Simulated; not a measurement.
# The cost of calculations on C6H5S2

C6H5S2 (SMILES C#Cc1cs[c+](C)s1) has 13 atoms, and is taken here with a charge of +1 and with spin multiplicity 1. A run at the CCSD(T)/def2-SVP level (145 basis functions) needed 27 s, on 4 threads of an Arm Neoverse V2.

Neighbour distances: C–S 1.69 to 1.76 Å, C–C 1.21 to 1.49 Å, C–H 1.08 to 1.10 Å. Single points, computed with an electronic-structure code. Each one ran with 4 threads of an Arm Neoverse V2.

| Method | Basis | Energy (hartree) | Correlation energy (hartree) | Wall time | Notes |
| --- | --- | --- | --- | --- | --- |
| MP2 | def2-TZVPP (340 functions) | −1026.24036 | −1.27738 | 11 s | 16 frozen orbitals |
| CCSD(T) | def2-SVP (145 functions) | −1025.56145 | −1.14049 | 27 s | 16 frozen orbitals |

No ratio is drawn from the two times, since the runs differ in settings.

Another geometry was used too. Neighbour distances: C–S 1.70 to 1.75 Å, C–C 1.20 to 1.48 Å, C–H 1.05 to 1.09 Å. Single point, computed with an electronic-structure code. Settings: def2-SVP (145 functions); no search from other starts. r²SCAN-D4 took 2.0 s on 4 threads of an Arm Neoverse V2. Result: energy −1027.08590 hartree.

The CCSD(T)/def2-SVP run was launched with `dft run input.yaml --threads 4 --pin off --max-ram 7830MiB --events-out events.jsonl --progress --plain --runs-dir runs`.

Times are wall-clock times, each measured once on a shared host, where other jobs can slow it. The program was a development build of December 2026, and later builds may differ in speed. Unless noted, its times include a search for a lower state from other starts. Results belong to these settings; their convergence is not shown here.
